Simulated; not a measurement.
Timings for C2H6F2Si: LDA, CCSD(T) and more

C2H6F2Si (SMILES FC(F)C[SiH3]) has 11 atoms, and is taken here as neutral and with spin multiplicity 1. A run at the CCSD(T)/def2-TZVPP level (250 basis functions) took 2.1 min, on 4 threads of an Arm Neoverse V2. Every run below took under five minutes.

Neighbour distances include: Si–C 1.89 Å, C–F 1.36 Å, C–C 1.50 Å, Si–H 1.48 to 1.49 Å. Single points, computed with an electronic-structure code. Hardware for each run: 4 threads of an Arm Neoverse V2.

Method     Basis                       Energy (hartree)  Correlation energy (hartree)  HOMO–LUMO gap (eV)  Dipole (D)  Wall time  Notes
LDA        def2-TZVPP (250 functions)  −565.94490        –                             7.54                –           1.0 s
BLYP-D4    def2-TZVPP (250 functions)  −569.07950        –                             7.64                –           1.6 s
B97M-V     def2-TZVPP (250 functions)  −568.98441        –                             8.28                –           7.0 s
r²SCAN-D4  def2-TZVPP (250 functions)  −568.97414        –                             8.49                1.83        3.7 s      also forces
BHLYP-D4   def2-TZVPP (250 functions)  −569.01657        –                             12.10               –           2.5 s
HSE06-D4   def2-TZVPP (250 functions)  −568.70571        –                             9.24                –           2.5 s
PBE0-D4    def2-TZVPP (250 functions)  −568.72574        –                             10.01               –           2.1 s
PBE-QIDH   def2-TZVPP (250 functions)  −568.60128        –                             –                   –           3.8 s      9 frozen orbitals
MP2        def2-QZVPP (478 functions)  −568.23841        −1.04456                      –                   –           17 s       9 frozen orbitals
RPA@PBE    def2-TZVPP (250 functions)  −568.67216        −1.56480                      –                   –           4.6 s      9 frozen orbitals
CCSD(T)    def2-TZVPP (250 functions)  −568.21153        −1.03897                      –                   –           2.1 min    9 frozen orbitals

At the same numerical settings on the same kind of machine, PBE-QIDH/def2-TZVPP took about 3.8 times as long as LDA/def2-TZVPP, RPA@PBE/def2-TZVPP about 4.6 times and CCSD(T)/def2-TZVPP about 130 times. No ratio to LDA/def2-TZVPP is drawn for r²SCAN-D4/def2-TZVPP or MP2/def2-QZVPP, since the runs differ in settings.

The CCSD(T)/def2-TZVPP run was launched with:
    dft run in.yaml --threads 4 --pin off --events-out ev --progress --plain --max-ram 10444MiB

Times are wall-clock times, each measured once on a shared host, where other jobs can slow it. The program was a development build of December 2026, and later builds may differ in speed. Unless noted, its times include a search for a lower state from other starts. Results belong to these settings; their convergence is not shown here.
